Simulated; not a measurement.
# Timings for Ti3F2: PBE, PBE0 and more

Ti3F2 has 5 atoms, and is taken here as neutral and with spin multiplicity 3, which need not be its ground state. A run at the PBE0-D4/def2-TZVP level (197 basis functions) needed 45 s, on 4 threads of an Arm Neoverse V1, building on an earlier run. Every run below took under five minutes.

Neighbour distances: Ti–Ti 2.52 to 2.94 Å, Ti–F 1.79 to 1.80 Å. Single points, run with an electronic-structure code. Settings: unrestricted; no search from other starts. Each run used 4 threads of an Arm Neoverse V1.

| Method | Basis | Energy (hartree) | Wall time | Notes |
| --- | --- | --- | --- | --- |
| PBE-D4 | def2-TZVP (197 functions) | −2747.30474 | 25 s | started from an earlier run |
| r²SCAN-D4 | def2-TZVP (197 functions) | −2747.96832 | 67 s | started from an earlier run |
| HF | STO-3G (64 functions) | −2715.30060 | 2.7 s |  |
| PBE0-D4 | def2-TZVP (197 functions) | −2747.33022 | 45 s | started from an earlier run |
| r²SCAN0-D4 | def2-TZVP (197 functions) | −2747.85214 | 89 s | started from an earlier run |
| ωB97X-V | def2-TZVP (197 functions) | −2747.64851 | 2.3 min | started from an earlier run |

No ratio to PBE-D4/def2-TZVP is drawn for the higher levels, because of a start from an earlier run. ⟨S²⟩ of the unrestricted determinant reaches 4.99, against 2.00 for a pure spin state.

The PBE0-D4/def2-TZVP run was launched with `dft run in.yaml --threads 4 --pin off --events-out ev --progress --plain --max-ram 4787MiB`.

Each time is the wall time of a single run on a host shared with other jobs, which makes it rough. The program was a development build of December 2026, and later builds may differ in speed. The results hold for the settings shown, and need not be converged.
